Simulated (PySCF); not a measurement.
# How long does LC-ωPBE take for C12H20Si?

C12H20Si (SMILES C1CC1[Si](C1CC1)(C1CC1)C1CC1) has 33 atoms, and is taken here as neutral and with spin multiplicity 1. An NMR calculation at the LC-ωPBE/6-31G* level (226 basis functions) needed 3.6 min in PySCF, on 1 thread of an Arm Neoverse N1. Every run below took under five minutes.

Neighbour distances: Si–C 1.89 Å, C–C 1.49 to 1.50 Å, C–H 1.08 Å. NMR calculations, computed with PySCF 2.14.0 (with in-house routines). Settings: 6-31G* (226 functions); density fitting. Hardware for each run: 1 thread of an Arm Neoverse N1.

| Method | Mean C shielding (ppm) | Mean H shielding (ppm) | HOMO–LUMO gap (eV) | Wall time |
| --- | --- | --- | --- | --- |
| KT3 | 192.5 | 32.16 | 7.42 | 2.6 min |
| LC-ωPBE | 200.6 | 32.05 | 14.67 | 3.6 min |

No ratio is drawn from the two times, because of possibly different loads on the hosts.

Each time is the wall time of a single run on a shared host, where other jobs can slow it. Results belong to these settings; their convergence is not shown here.
